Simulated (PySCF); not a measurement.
# The cost of calculations on C5H9ClO

C5H9ClO (SMILES CCC(C)C(=O)Cl) has 16 atoms, and is taken here as neutral and with spin multiplicity 1. An NMR calculation at the ωB97X/IGLO-II level (221 basis functions) needed 38 s in PySCF, on 1 thread of an Arm Neoverse V1. Every run below took under a minute.

Neighbour distances: C–Cl 1.77 Å, C–O 1.18 Å, C–C 1.50 to 1.54 Å, C–H 1.09 to 1.10 Å. NMR calculations with field gradients, computed with PySCF 2.14.0 (with in-house routines). Settings: density fitting. Hardware for each run: 1 thread of an Arm Neoverse V1.
- B97-D (6-311+G(2d,p), 251 functions; continuum solvent, methanol; also a triplet excitation): 26 s; mean C shielding 120.7 ppm, mean H shielding 30.49 ppm, HOMO–LUMO gap 4.85 eV
- ωB97X (IGLO-II, 221 functions): 38 s; mean C shielding 129.8 ppm, mean H shielding 30.80 ppm, HOMO–LUMO gap 12.07 eV

No cost ratio is given, since the runs differ in settings.

Each time is the wall time of a single run on a host shared with other jobs, which makes it rough. Results belong to these settings; their convergence is not shown here.
